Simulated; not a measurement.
# How long does PBE0 take for Ca20?

Ca20 has 20 atoms, and is taken here with a charge of −1 and with spin multiplicity 2. A run at the PBE0/def2-TZVP level (720 basis functions) took 2.7 min, on one NVIDIA H100 GPU and 2 threads of an AMD EPYC 7R13 (Zen 3), building on an earlier run. Every run below took under five minutes.

Neighbour distances: Ca–Ca 3.51 to 4.36 Å. Single points, run with an electronic-structure code. Settings: unrestricted; no search from other starts. Each one ran with one NVIDIA H100 GPU and 2 threads of an AMD EPYC 7R13 (Zen 3).

| Method | Basis | Energy (hartree) | Wall time | Notes |
| --- | --- | --- | --- | --- |
| PBE | def2-TZVP (720 functions) | −13547.46582 | 73 s | density fitting; started from an earlier run; also forces |
| r²SCAN | def2-TZVP (720 functions) | −13551.08397 | 4.7 min | density fitting; started from an earlier run |
| HF | STO-3G (260 functions) | −13399.81612 | 41 s |  |
| PBE0 | def2-TZVP (720 functions) | −13548.32321 | 2.7 min | density fitting; started from an earlier run |

No ratio to PBE/def2-TZVP is drawn for r²SCAN/def2-TZVP or PBE0/def2-TZVP, since the runs differ in settings. The highest filled level lies above zero in at least one run, where the extra charge is then held only by the finite basis. ⟨S²⟩ of the unrestricted determinant reaches 4.81, against 0.75 for a pure spin state.

The PBE0/def2-TZVP run was launched with `dft run in.yaml --threads 2 --pin off --events-out ev --progress --plain --max-ram 32768MiB --backend cuda --devices 0, --max-vram 18GiB`.

Times are wall-clock times, each measured once on a shared host, where other jobs can slow it. Other jobs may have used the GPU too. The times of the program are those of a development build of December 2026. The results hold for the settings shown, and need not be converged.
